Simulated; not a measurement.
# The cost of calculations on C13H13S

C13H13S (SMILES C[S+](c1ccccc1)c1ccccc1) has 27 atoms, and is taken here with a charge of +1 and with spin multiplicity 3, which need not be its ground state. A run at the PBE0-D4/def2-SVP level (265 basis functions) finished in 51 s, on 4 threads of an Intel Xeon at 2.5 GHz. Every run below took under a minute.

Neighbour distances: C–S 1.78 to 1.80 Å, C–C 1.39 to 1.40 Å, C–H 1.09 to 1.10 Å. Single points, run with an electronic-structure code. Settings: def2-SVP (265 functions); unrestricted; no search from other starts. Each one ran with 4 threads of an Intel Xeon at 2.5 GHz.

| Method | Energy (hartree) | Wall time | Notes |
| --- | --- | --- | --- |
| PBE-D4 | −899.72177 | 28 s | started from an earlier run |
| PBE0-D4 | −899.80637 | 51 s |  |

No ratio is drawn from the two times, since the runs differ in settings.

The PBE0-D4 run was launched with `dft run in.yaml --threads 4 --pin off --events-out ev --progress --plain --max-ram 6963MiB`.

Each time is the wall time of a single run on a shared host, where other jobs can slow it. The times of the program are those of a development build of December 2026. The results hold for the settings shown, and need not be converged.
